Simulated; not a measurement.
# Timings for NiZn3: PBE and r²SCAN

The system is a crystal of composition NiZn3. A relaxation of cell and atoms at the r²SCAN level (8 atoms, 12×12×10 k mesh) finished in 76 s, on 4 threads of an Intel Xeon Platinum 8488C (Sapphire Rapids).

Starting cell: 8 atoms, space group P6_3/mmc, edges of 5.244, 5.244 and 4.236 Å, angles of 90°, 90° and 120°, 12.61 Å³ per atom. Relaxations of cell and atoms, run with an electronic-structure code. Settings: no spin polarisation.
- PBE (plane waves to 420 eV with PAW; 6×6×4 mesh): 52 s on 1 thread of an Intel Xeon Platinum 8259CL (Cascade Lake); relaxed volume 13.16 Å³/atom, no gap
- r²SCAN (plane waves to 500 eV with PAW; 12×12×10 mesh): 76 s on 4 threads of an Intel Xeon Platinum 8488C (Sapphire Rapids); relaxed volume 12.57 Å³/atom, no gap

No cost ratio is given, since the runs differ in hardware and settings.

The r²SCAN run was launched with `dft run input.yaml --threads 4 --pin off --max-ram 8192MiB --backend cpu --events-out ev --progress --plain --runs-dir out`.

Times are wall-clock times, each measured once on a host shared with other jobs, which makes it rough. The program was a development build of December 2026, and later builds may differ in speed. Results belong to these settings; their convergence is not shown here.
